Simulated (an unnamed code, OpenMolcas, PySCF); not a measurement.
# Timings for SbF3: PBE, CCSD(T) and more

SbF3 (SMILES [F][Sb]([F])[F]) has 4 atoms, and is taken here as neutral and with spin multiplicity 1. A run at the CCSD(T)/def2-QZVPP level (253 basis functions) needed 5.5 s in the unnamed code, on one NVIDIA H100 GPU and 2 threads of an AMD EPYC 7R13 (Zen 3).

Neighbour distances: Sb–F 1.89 Å. Single points, run with the unnamed code. Settings: core potential.

| Method | Basis | Energy (hartree) | Correlation energy (hartree) | HOMO–LUMO gap (eV) | Dipole (D) | Wall time | Hardware | Notes |
| --- | --- | --- | --- | --- | --- | --- | --- | --- |
| LDA | def2-TZVPP (143 functions) | −537.77285 | – | 6.02 | – | 1.0 s | 2 threads, AMD EPYC 7R13 (Zen 3) |  |
| BLYP-D4 | def2-TZVPP (143 functions) | −539.97803 | – | 6.00 | – | 1.5 s | 2 threads, AMD EPYC 7R13 (Zen 3) |  |
| B97M-V | def2-TZVPP (143 functions) | −539.92288 | – | 6.47 | – | 3.9 s | 2 threads, AMD EPYC 7R13 (Zen 3) |  |
| r²SCAN-D4 | def2-TZVPP (143 functions) | −540.00417 | – | 6.61 | 3.62 | 2.9 s | 2 threads, AMD EPYC 7R13 (Zen 3) | also forces |
| HSE06-D4 | def2-TZVPP (143 functions) | −539.73463 | – | 7.39 | – | 1.8 s | 2 threads, AMD EPYC 7R13 (Zen 3) |  |
| LC-ωPBE | def2-TZVPP (143 functions) | −539.89725 | – | 12.88 | – | 2.2 s | 2 threads, AMD EPYC 7R13 (Zen 3) |  |
| PBE0-D4 | def2-TZVPP (143 functions) | −539.74831 | – | 8.16 | – | 2.1 s | 2 threads, AMD EPYC 7R13 (Zen 3) |  |
| B2PLYP | def2-TZVPP (143 functions) | −539.66722 | – | – | – | 4.5 s | 2 threads, AMD EPYC 7R13 (Zen 3) | 7 frozen orbitals |
| RPA@PBE | def2-TZVPP (143 functions) | −539.31058 | −1.57053 | – | – | 3.7 s | 2 threads, AMD EPYC 7R13 (Zen 3) | 7 frozen orbitals |
| CCSD(T) | def2-SVP (68 functions) | −538.10542 | −0.71457 | – | – | 3.0 s | 2 threads, AMD EPYC 7R13 (Zen 3) | no frozen orbitals |
| CCSD(T) | def2-QZVPP (253 functions) | −539.23210 | −1.39972 | – | – | 5.5 s | 1 × NVIDIA H100 + 2 threads, AMD EPYC 7R13 (Zen 3) | 7 frozen orbitals |

No ratio to LDA/def2-TZVPP is drawn for the higher levels, because of different hardware or settings or possibly different loads on the hosts.

Neighbour distances: Sb–F 1.89 Å. Single points, run with PySCF 2.14.0. Settings: density fitting; core potential. Each run used 1 thread of an Intel Xeon 6975P-C (Granite Rapids).

| Method | Basis | Energy (hartree) | Correlation energy (hartree) | HOMO–LUMO gap (eV) | Dipole (D) | Notes |
| --- | --- | --- | --- | --- | --- | --- |
| PBE-D4 | def2-TZVPP (143 functions) | −539.75229 | – | 6.02 | 3.54 |  |
| r²SCAN-D4 | def2-TZVPP (143 functions) | −540.00422 | – | 6.61 | 3.62 |  |
| ωB97M-V | def2-TZVPP (143 functions) | −539.92300 | – | 12.19 | 3.80 |  |
| B2PLYP | def2-TZVPP (143 functions) | −539.66715 | – | – | – | 7 frozen orbitals |
| MP2 | def2-QZVPP (253 functions) | −539.24038 | −1.40813 | – | – | 7 frozen orbitals |
| CCSD(T) | def2-TZVPP (143 functions) | −538.92103 | −1.11046 | – | – | 7 frozen orbitals |

Neighbour distances at the start: Sb–F 1.94 Å. Geometry optimisations, computed with the unnamed code. Settings: core potential.

| Method | Basis | Energy (hartree) | Dipole (D) | Wall time | Hardware | Notes |
| --- | --- | --- | --- | --- | --- | --- |
| LDA | def2-SVP (68 functions) | −537.35091 | 3.54 | 2.4 s | 2 threads, Intel Xeon Platinum 8375C (Ice Lake) |  |
| r²SCAN-D4 | def2-TZVPP (143 functions) | −540.00422 | 3.70 | 22 s | 4 threads, Intel Xeon at 2.5 GHz (Skylake/Cascade Lake) |  |
| HF | def2-SVP (68 functions) | −537.39097 | 4.54 | 3.6 s | 2 threads, Intel Xeon Platinum 8375C (Ice Lake) |  |
| PBE0-D4 | def2-TZVPP (143 functions) | −539.74831 | 3.77 | 8.8 s | 4 threads, Arm Neoverse V2 |  |
| B2PLYP | def2-TZVPP (143 functions) | −539.66730 | – | 79 s | 4 threads, Intel Xeon at 2.5 GHz (Skylake/Cascade Lake) | 7 frozen orbitals |

No ratio to LDA/def2-SVP is drawn for r²SCAN-D4/def2-TZVPP, PBE0-D4/def2-TZVPP or B2PLYP/def2-TZVPP, since the runs differ in hardware and settings.

Another geometry was used too. Neighbour distances: Sb–F 1.95 Å. Single points, computed with OpenMolcas 26.06. Hardware for each run: 1 thread of an Arm Neoverse V1.

| Method | Basis | Energy (hartree) | Correlation energy (hartree) | HOMO–LUMO gap (eV) | Dipole (D) | Notes |
| --- | --- | --- | --- | --- | --- | --- |
| BLYP | def2-SVP (68 functions) | −539.54733 | – | 5.45 | 4.56 | core potential; also forces |
| TPSS | def2-TZVP (143 functions) | −539.94761 | – | 5.78 | 4.78 | core potential; also forces |
| HF | def2-SVP (68 functions) | −537.38078 | – | 14.19 | 6.03 | core potential; also forces |
| TPSSh | def2-TZVP (143 functions) | −539.92462 | – | 6.65 | 4.92 | core potential; also forces |
| CISD | ANO-R0 (42 functions) | −6775.96049 | −0.12986 | – | – | 21 frozen orbitals; BSS |

The CCSD(T)/def2-QZVPP run was launched with `dft run in.yaml --threads 2 --pin off --events-out ev --progress --plain --max-ram 22528MiB --backend cuda --devices 0, --max-vram 18GiB`.

Each time is the wall time of a single run on a host shared with other jobs, which makes it rough. Other jobs may have used the GPU too. The unnamed code was a development build of December 2026, and later builds may differ in speed. Unless noted, its times include a search for a lower state from other starts. Results belong to these settings; their convergence is not shown here.
